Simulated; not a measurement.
# Timings for C5H6FNSe: r²SCAN, CCSD(T) and more

C5H6FNSe (SMILES Cc1n[se]c(F)c1C) has 14 atoms, and is taken here as neutral and with spin multiplicity 1. A run at the CCSD(T)/def2-SVP level (160 basis functions) finished in 80 s, on 4 threads of an Arm Neoverse V1. Every run below took under five minutes.

Neighbour distances include: N–Se 1.83 Å, C–Se 1.88 Å, C–F 1.33 Å, C–N 1.31 Å. Single points, run with an electronic-structure code. Each one ran with 4 threads of an Arm Neoverse V1.

| Method | Basis | Energy (hartree) | Correlation energy (hartree) | Wall time | Notes |
| --- | --- | --- | --- | --- | --- |
| MP2 | def2-TZVPP (349 functions) | −2748.19832 | −1.53869 | 16 s | 16 frozen orbitals |
| CCSD(T) | def2-SVP (160 functions) | −2747.29944 | −1.34398 | 80 s | 16 frozen orbitals |

No ratio is drawn from the two times, since the runs differ in settings.

Another geometry was used too. Neighbour distances include: N–Se 1.78 Å, C–Se 1.86 Å, C–F 1.33 Å, C–N 1.30 Å. Single point, computed with an electronic-structure code. Settings: def2-SVP (160 functions); no search from other starts. r²SCAN-D4 took 2.7 s on 4 threads of an Arm Neoverse V1. Result: energy −2749.52530 hartree.

The CCSD(T)/def2-SVP run was launched with `dft run input.yaml --threads 4 --pin off --max-ram 7830MiB --events-out events.jsonl --progress --plain --runs-dir runs`.

Each time is the wall time of a single run on a host shared with other jobs, which makes it rough. The times of the program are those of a development build of December 2026. Unless noted, its times include a search for a lower state from other starts. The results hold for the settings shown, and need not be converged.
